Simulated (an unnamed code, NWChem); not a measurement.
# The cost of calculations on C3H5P

C3H5P (SMILES C=CC=P) has 9 atoms, and is taken here as neutral and with spin multiplicity 1. A run at the CCSD(T)/def2-TZVP level (160 basis functions) finished in the unnamed code.

Neighbour distances: C–P 1.68 Å, C–C 1.33 to 1.43 Å, P–H 1.41 Å, C–H 1.08 Å. Single points with forces, run with NWChem 7.3.0. Hardware for each run: 1 thread of an AMD EPYC 9R45 (Zen 5).

| Method | Basis | Energy (hartree) | HOMO–LUMO gap (eV) | Dipole (D) | Wall time | Notes |
| --- | --- | --- | --- | --- | --- | --- |
| HF | def2-SVPD (124 functions) | −457.00963 | 9.81 | 1.58 | 27 s |  |
| B3LYP | 6-31G* (74 functions) | −458.62582 | 4.33 | 1.86 | 25 s | Cartesian functions |

No ratio is drawn from the two times, since the runs differ in settings.

Another geometry was used too. Neighbour distances: C–P 1.71 Å, C–C 1.36 to 1.45 Å, P–H 1.45 Å, C–H 1.10 to 1.11 Å. Single point, computed with the unnamed code. Settings: def2-TZVP (160 functions), CCSD(T) (8 frozen orbitals). Result: energy −457.94172 hartree, correlation energy −0.69598 hartree.

The CCSD(T)/def2-TZVP run was launched with `dft run input.yaml --threads 2 --pin off --max-ram 4350MiB --events-out events.jsonl --progress --plain --runs-dir runs`.

Each time is the wall time of a single run on a host shared with other jobs, which makes it rough. The unnamed code was a development build of December 2026. The results hold for the settings shown, and need not be converged.
